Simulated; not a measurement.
# Zn32Se31Br: results and run times by method

The system is a supercell of composition Zn32Se31Br with a charge of −1 per cell. A run at the HSE06 level (64 atoms, 1×1×1 shifted k mesh) took 44 s, on one NVIDIA GB200 GPU and 8 threads of an Arm Neoverse V2. Every run below took under a minute.

Cell: 64 atoms, edges of 11.267 Å, angles of 90°, 22.35 Å³ per atom. Single point with forces, populations and analysis of states, computed with an electronic-structure code. Settings: plane waves to 420 eV with PAW; a 1×1×1 shifted k mesh; no spin polarisation; symmetry off. HSE06 took 44 s on one NVIDIA GB200 GPU and 8 threads of an Arm Neoverse V2. Result: largest force 0.029 eV/Å.

At one k point in this cell, the results of HSE06 may be off.

Starting cell: 64 atoms, edges of 11.267 Å, angles of 90°, 22.35 Å³ per atom. Its atoms' positions may differ from those above. Relaxation of the atoms, run with an electronic-structure code. Further output: populations. Settings: plane waves to 420 eV with PAW; a 1×1×1 shifted k mesh; no spin polarisation; symmetry off. PBEsol took 4.4 s on one NVIDIA GB200 GPU and 8 threads of an Arm Neoverse V2. Result: gap 0.33 eV.

The HSE06 run was launched with `dft run in.yaml --threads 8 --pin off --max-ram 118750MiB --runs-dir r --events-out ev --progress --plain --backend cuda --devices 0, --max-vram 170GiB`.

Each time is the wall time of a single run on a shared host, where other jobs can slow it. Other jobs may have used the GPU too. The times of the program are those of a development build of December 2026. Gaps lie between the cell's highest filled and lowest empty level on the k mesh. Results belong to these settings; their convergence is not shown here.
